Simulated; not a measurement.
# How long does HSE06 take for Sr12NO11?

The system is a supercell of composition Sr12NO11. A run at the HSE06 level (24 atoms, 1×1×1 shifted k mesh) needed 22 s, on one NVIDIA H100 GPU and 4 threads of an AMD EPYC 7R13 (Zen 3).

Cell: 24 atoms, edges of 7.245, 7.245 and 10.867 Å, angles of 60°, 16.80 Å³ per atom. Single points with forces, populations and analysis of states, run with an electronic-structure code. Settings: a 1×1×1 shifted k mesh; spin-polarised; symmetry off.

| Method | Basis | Gap (eV) | Largest force (eV/Å) | Net moment (μB) | Wall time | Hardware |
| --- | --- | --- | --- | --- | --- | --- |
| r²SCAN | PAW, 500 eV | 1.32 | 0.093 | 1.00 | 34 s | 4 threads, AMD EPYC 7R13 (Zen 3) |
| HSE06 | PAW, 420 eV | 2.46 | 0.099 | 1.00 | 22 s | 1 × NVIDIA H100 + 4 threads, AMD EPYC 7R13 (Zen 3) |

No cost ratio is given, since the runs differ in hardware and settings.

The HSE06 run was launched with `dft run in.yaml --threads 4 --pin off --max-ram 61750MiB --runs-dir r --events-out ev --progress --plain --backend cuda --devices 0, --max-vram 37GiB`.

Each time is the wall time of a single run on a host shared with other jobs, which makes it rough. Other jobs may have used the GPU too. The program was a development build of December 2026, and later builds may differ in speed. With spin, its times can include a search for a lower state. Gaps lie between the cell's highest filled and lowest empty level on the k mesh. The 1×1×1 mesh is coarse, and a denser one would cost more. Results belong to these settings; their convergence is not shown here.
